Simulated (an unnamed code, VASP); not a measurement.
# CdTe3 at 2 levels of theory: results, times and hardware

The system is a crystal of composition CdTe3. A run at the r²SCAN level (4 atoms, 4×4×4 k mesh) needed 89 s in VASP, with 1 MPI rank on an Intel Xeon 6975P-C (Granite Rapids).

Starting cell: 8 atoms, space group Pm-3m, edges of 6.435 Å, angles of 90°, 33.31 Å³ per atom. Relaxation of cell and atoms, computed with the unnamed code. Settings: plane waves to 420 eV with PAW; a 3×3×3 k mesh; no spin polarisation; PBE. Result: relaxed volume 74.23 Å³/atom, no gap.

Another cell: 4 atoms, space group Pm-3m, edges of 6.075 Å, angles of 90°, 56.05 Å³ per atom. Single point, computed with VASP 6.6.1. Settings: plane waves to 520 eV with PAW (Cd, Te); a 4×4×4 k mesh; no spin polarisation. r²SCAN took 89 s with 1 MPI rank on an Intel Xeon 6975P-C (Granite Rapids). Result: no gap, pressure −5.7 GPa.

The time of r²SCAN includes a first step with PBE, which took 24 s.

Each step of the r²SCAN run was launched with `mpirun -np 1 vasp_std > vasp.out`.

Each time is the wall time of a single run on a host shared with other jobs, which makes it rough. The unnamed code was a development build of December 2026. The results hold for the settings shown, and need not be converged.
